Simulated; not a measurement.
# C5H9ClOSi at 2 levels of theory: results, times and hardware

C5H9ClOSi (SMILES C#CCCC(Cl)[SiH2]O) has 17 atoms, and is taken here as neutral and with spin multiplicity 1. A run at the r²SCAN-D4/def2-SVP level (165 basis functions) took 3.3 s, on 4 threads of an Arm Neoverse V1. Every run below took under ten seconds.

Neighbour distances include: C–Cl 1.80 Å, Si–O 1.62 Å, Si–C 1.92 Å, C–C 1.20 to 1.53 Å. Single points, computed with an electronic-structure code. Each run used 4 threads of an Arm Neoverse V1.

| Method | Basis | Energy (hartree) | Wall time | Notes |
| --- | --- | --- | --- | --- |
| r²SCAN-D4 | def2-SVP (165 functions) | −1020.18262 | 3.3 s | no search from other starts |
| HF | STO-3G (57 functions) | −1006.23424 | 0.30 s |  |

No ratio is drawn from the two times, since the runs differ in settings.

The r²SCAN-D4/def2-SVP run was launched with `dft run input.yaml --threads 4 --pin off --max-ram 7830MiB --events-out events.jsonl --progress --plain --runs-dir runs`.

Each time is the wall time of a single run on a host shared with other jobs, which makes it rough. The program was a development build of December 2026, and later builds may differ in speed. Unless noted, its times include a search for a lower state from other starts. Results belong to these settings; their convergence is not shown here.
